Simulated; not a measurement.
# AlBSnH5O: results and run times by method

AlBSnH5O has 9 atoms, and is taken here as neutral and with spin multiplicity 2. A run at the CCSD(T)/def2-SVP level (97 basis functions) needed 31 s, on 2 threads of an Arm Neoverse V2. Every run below took under a minute.

Neighbour distances include: Al–Sn 3.04 Å, Sn–O 2.28 Å, Al–O 1.86 Å, B–O 1.35 Å. Single points, run with an electronic-structure code. Settings: unrestricted; core potential. Hardware for each run: 2 threads of an Arm Neoverse V2.
- PBE0 (def2-TZVPD, 221 functions; also forces): 16 s; energy −559.68776 hartree, dipole 2.10 D
- MP2 (def2-TZVPP, 224 functions; 11 frozen orbitals): 16 s; energy −558.58896 hartree, correlation energy −0.72642 hartree
- CCSD(T) (def2-SVP, 97 functions; 11 frozen orbitals): 31 s; energy −558.13936 hartree, correlation energy −0.48758 hartree

No ratio to PBE0/def2-TZVPD is drawn for MP2/def2-TZVPP or CCSD(T)/def2-SVP, since the runs differ in settings.

Another geometry was used too. Neighbour distances include: Al–Sn 2.80 Å, Sn–O 2.44 Å, Al–O 1.76 Å, B–O 1.33 Å. Single point, run with an electronic-structure code. Settings: def2-SVP (97 functions); unrestricted; no search from other starts; core potential. r²SCAN-D4 took 4.5 s on 2 threads of an Arm Neoverse V2. Result: energy −559.69023 hartree.

The CCSD(T)/def2-SVP run was launched with `dft run input.yaml --threads 2 --pin off --max-ram 4350MiB --events-out events.jsonl --progress --plain --runs-dir runs`.

Times are wall-clock times, each measured once on a shared host, where other jobs can slow it. The times of the program are those of a development build of December 2026. Unless noted, its times include a search for a lower state from other starts. The results hold for the settings shown, and need not be converged.
